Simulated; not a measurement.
Timings for C4H7BSSi: r²SCAN and PBE0

C4H7BSSi (SMILES [SiH3]C1=CC=CB1S) has 14 atoms, and is taken here as neutral and with spin multiplicity 3, which need not be its ground state. A run at the PBE0/def2-SVPD level (207 basis functions) took 38 s, on 2 threads of an AMD EPYC (Zen 3). Every run below took under a minute.

Neighbour distances include: B–S 1.78 Å, Si–C 1.86 Å, C–C 1.35 to 1.50 Å, B–C 1.58 to 1.59 Å. Single point, run with an electronic-structure code. Settings: def2-SVPD (207 functions); unrestricted. PBE0 took 38 s on 2 threads of an AMD EPYC (Zen 3). Result: energy −868.27590 hartree.

Another geometry was used too. Neighbour distances include: B–S 1.76 Å, Si–C 1.87 Å, C–C 1.34 to 1.47 Å, B–C 1.57 to 1.58 Å. Single point, run with an electronic-structure code. Settings: def2-SVP (141 functions); unrestricted; no search from other starts. r²SCAN-D4 took 14 s on 2 threads of an AMD EPYC (Zen 3). Result: energy −868.58811 hartree.

The PBE0/def2-SVPD run was launched with:
    dft run input.yaml --threads 2 --pin off --max-ram 5220MiB --events-out events.jsonl --progress --plain --runs-dir runs

Each time is the wall time of a single run on a shared host, where other jobs can slow it. The program was a development build of December 2026, and later builds may differ in speed. Unless noted, its times include a search for a lower state from other starts. Results belong to these settings; their convergence is not shown here.
